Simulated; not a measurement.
How long does CCSD(T) take for La5?

La5 has 5 atoms, and is taken here with a charge of −1 and with spin multiplicity 1. A run at the CCSD(T)/def2-SVPD level (175 basis functions) finished in 4.5 min, on 4 threads of an Arm Neoverse V2, building on an earlier run. Every run below took under five minutes.

Neighbour distances: La–La 3.41 to 3.53 Å. Single points, computed with an electronic-structure code. Settings: no search from other starts; core potential; started from an earlier run. Each run used 4 threads of an Arm Neoverse V2.

Method      Basis                       Energy (hartree)  Correlation energy (hartree)  HOMO–LUMO gap (eV)  Wall time  Notes
PBE-D4      def2-TZVPD (215 functions)  −157.92303        –                             0.26                7.0 s
r²SCAN-D4   def2-TZVPD (215 functions)  −157.84988        –                             0.49                16 s
HSE06-D4    def2-TZVPD (215 functions)  −157.77332        –                             0.63                8.5 s
PBE0-D4     def2-TZVPD (215 functions)  −157.77035        –                             1.24                15 s       also forces
r²SCANh-D4  def2-TZVPD (215 functions)  −157.78122        –                             0.85                18 s
MP2         def2-TZVPD (215 functions)  −156.78339        −1.30262                      –                   33 s       no frozen orbitals
RPA@PBE     def2-TZVPD (215 functions)  −157.22744        −1.85079                      –                   38 s       no frozen orbitals
CCSD(T)     def2-SVPD (175 functions)   −156.59861        −1.12849                      –                   4.5 min    no frozen orbitals

No ratio to PBE-D4/def2-TZVPD is drawn for the higher levels, because of different settings or a start from an earlier run. The highest filled level lies above zero in at least one run, where the extra charge is then held only by the finite basis. The T1 diagnostic reaches 0.077, so coupled cluster is less dependable here than usual.

The CCSD(T)/def2-SVPD run was launched with:
    dft run in.yaml --threads 4 --pin off --events-out ev --progress --plain --max-ram 4787MiB

Times are wall-clock times, each measured once on a host shared with other jobs, which makes it rough. The program was a development build of December 2026, and later builds may differ in speed. The results hold for the settings shown, and need not be converged.
